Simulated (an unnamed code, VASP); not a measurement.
# Ga2AsN: results and run times by method

The system is a crystal of composition Ga2AsN. A run at the HSE06 level (8 atoms, 4×2×4 k mesh) needed 59 s in the unnamed code, on one NVIDIA H100 GPU and 2 threads of an AMD EPYC 7R13 (Zen 3).

Cell: 8 atoms, space group Pmn2_1, edges of 3.590, 7.308 and 4.958 Å, angles of 90°, 16.26 Å³ per atom. Single points with forces, stress and bands on a path, computed with the unnamed code. Settings: no spin polarisation.

| Method | Basis | k mesh | Gap (eV) | Pressure (GPa) | Largest force (eV/Å) | Wall time | Hardware | Notes |
| --- | --- | --- | --- | --- | --- | --- | --- | --- |
| PBE | PAW, 420 eV | 8×4×6 | none | 4.0 | 0.173 | 31 s | 2 threads, AMD EPYC 7R13 (Zen 3) | also fields on a grid |
| r²SCAN | PAW, 500 eV | 8×4×6 | none | 0.0 | 0.003 | 45 s | 2 threads, AMD EPYC 7R13 (Zen 3) | also fields on a grid |
| HSE06 | PAW, 420 eV | 4×2×4 | none | 0.6 | 0.213 | 59 s | 1 × NVIDIA H100 + 2 threads, AMD EPYC 7R13 (Zen 3) |  |

No ratio to PBE is drawn for r²SCAN or HSE06, since the runs differ in hardware or settings.

Starting cell: 8 atoms, space group Pmn2_1, edges of 3.590, 6.427 and 5.879 Å, angles of 90°, 16.96 Å³ per atom. Relaxation of cell and atoms, run with VASP 6.6.1. Settings: plane waves to 660 eV with PAW (As, Ga_d, N); a 6×4×4 k mesh; no spin polarisation. r²SCAN result: relaxed volume 16.40 Å³/atom, no gap.

r²SCAN includes a first relaxation with PBE.

Each step of the r²SCAN (VASP) run was launched with `mpirun -np 1 vasp_std > vasp.out`.

Each time is the wall time of a single run on a shared host, where other jobs can slow it. Other jobs may have used the GPU too. The times of the unnamed code are those of a development build of December 2026. The results hold for the settings shown, and need not be converged.
